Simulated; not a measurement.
# C2H6AlF3O at 2 levels of theory: results, times and hardware

C2H6AlF3O (SMILES C[O+](C)[Al-]([F])([F])[F]) has 13 atoms, and is taken here as neutral and with spin multiplicity 3, which need not be its ground state. A run at the r²SCAN0-D3(BJ)-ATM/def2-SVP level (132 basis functions) took 1.9 min, on 4 threads of an Intel Xeon Platinum 8259CL (Cascade Lake).

Neighbour distances: Al–F 1.65 to 1.66 Å, Al–O 1.90 Å, C–O 1.43 Å, C–H 1.09 Å. Single points with forces, run with an electronic-structure code. Settings: unrestricted. Hardware for each run: 4 threads of an Intel Xeon Platinum 8259CL (Cascade Lake).
- PBE-D4 (def2-SVPD, 204 functions): 2.0 min; energy −695.98560 hartree, dipole 5.84 D
- r²SCAN0-D3(BJ)-ATM (def2-SVP, 132 functions): 1.9 min; energy −696.21742 hartree, dipole 6.30 D

No ratio is drawn from the two times, since the runs differ in settings.

The r²SCAN0-D3(BJ)-ATM/def2-SVP run was launched with `dft run in.yaml --threads 4 --pin off --events-out ev --progress --plain --max-ram 11315MiB`.

Each time is the wall time of a single run on a shared host, where other jobs can slow it. The program was a development build of December 2026, and later builds may differ in speed. Unless noted, its times include a search for a lower state from other starts. Results belong to these settings; their convergence is not shown here.
